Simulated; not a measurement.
How long does r²SCAN take for C2H6KSn?

C2H6KSn has 10 atoms, and is taken here as neutral and with spin multiplicity 2. A run at the r²SCAN-D4/def2-SVP level (108 basis functions) finished in 4.5 s, on 2 threads of an Intel Xeon at 2.7 GHz. Every run below took under ten seconds.

Neighbour distances include: K–Sn 3.38 Å, Sn–C 2.41 to 2.49 Å, C–C 1.40 Å, Sn–H 1.80 Å. Single points, computed with an electronic-structure code. Settings: unrestricted. Hardware for each run: 2 threads of an Intel Xeon at 2.7 GHz.

Method     Basis                     Energy (hartree)  Wall time  Notes
r²SCAN-D4  def2-SVP (108 functions)  −893.77871        4.5 s      no search from other starts; core potential
HF         STO-3G (56 functions)     −6634.46237       5.7 s

No ratio is drawn from the two times, since the runs differ in settings. ⟨S²⟩ of the unrestricted determinant reaches 0.91, against 0.75 for a pure spin state.

The r²SCAN-D4/def2-SVP run was launched with:
    dft run input.yaml --threads 2 --pin off --max-ram 4350MiB --events-out events.jsonl --progress --plain --runs-dir runs

Each time is the wall time of a single run on a host shared with other jobs, which makes it rough. The program was a development build of December 2026, and later builds may differ in speed. Unless noted, its times include a search for a lower state from other starts. The results hold for the settings shown, and need not be converged.
